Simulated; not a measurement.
Timings for C5H6O: r²SCAN and PBE0

C5H6O (SMILES CC1=CC(=O)C1) has 12 atoms, and is taken here as neutral and with spin multiplicity 3, which need not be its ground state. A run at the PBE0/def2-SVPD level (171 basis functions) finished in 34 s, on 2 threads of an Arm Neoverse V2.

Neighbour distances: C–O 1.20 Å, C–C 1.36 to 1.56 Å, C–H 1.09 to 1.10 Å. Single point, computed with an electronic-structure code. Settings: def2-SVPD (171 functions); unrestricted. PBE0 took 34 s on 2 threads of an Arm Neoverse V2. Result: energy −268.69602 hartree.

Another geometry was used too. Neighbour distances: C–O 1.20 Å, C–C 1.35 to 1.55 Å, C–H 1.07 to 1.09 Å. Single point, run with an electronic-structure code. Settings: def2-SVP (114 functions); unrestricted; no search from other starts. r²SCAN-D4 took 5.1 s on 2 threads of an Arm Neoverse V2. Result: energy −268.83805 hartree.

The PBE0/def2-SVPD run was launched with:
    dft run input.yaml --threads 2 --pin off --max-ram 4350MiB --events-out events.jsonl --progress --plain --runs-dir runs

Times are wall-clock times, each measured once on a host shared with other jobs, which makes it rough. The program was a development build of December 2026, and later builds may differ in speed. Unless noted, its times include a search for a lower state from other starts. The results hold for the settings shown, and need not be converged.
